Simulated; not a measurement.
# How long does PBE0 take for Ga10As10H30?

Ga10As10H30 has 50 atoms, and is taken here with a charge of −1 and with spin multiplicity 2. A run at the PBE0-D4/def2-TZVP level (1140 basis functions) finished in 30 s, on one NVIDIA H100 GPU and 11 threads of an AMD EPYC 7R13 (Zen 3).

Neighbour distances: Ga–As 2.46 to 2.55 Å, As–H 1.53 Å, Ga–H 1.57 to 1.58 Å. Single points, run with an electronic-structure code. Settings: def2-TZVP (1140 functions); unrestricted; no search from other starts; density fitting. Each one ran with one NVIDIA H100 GPU and 11 threads of an AMD EPYC 7R13 (Zen 3).

| Method | Energy (hartree) | Wall time | Notes |
| --- | --- | --- | --- |
| PBE-D4 | −41619.60588 | 12 s | started from an earlier run |
| B97M-V | −41618.02897 | 18 s | started from an earlier run |
| PBE0-D4 | −41620.68189 | 30 s |  |

No ratio to PBE-D4 is drawn for B97M-V or PBE0-D4, because of different settings or a start from an earlier run. The highest filled level lies above zero in at least one run, where the extra charge is then held only by the finite basis.

The PBE0-D4 run was launched with `dft run in.yaml --threads 11 --pin off --events-out ev --progress --plain --max-ram 110592MiB --backend cuda --devices 0, --max-vram 75GiB`.

Each time is the wall time of a single run on a shared host, where other jobs can slow it. The program was a development build of December 2026, and later builds may differ in speed. The results hold for the settings shown, and need not be converged.
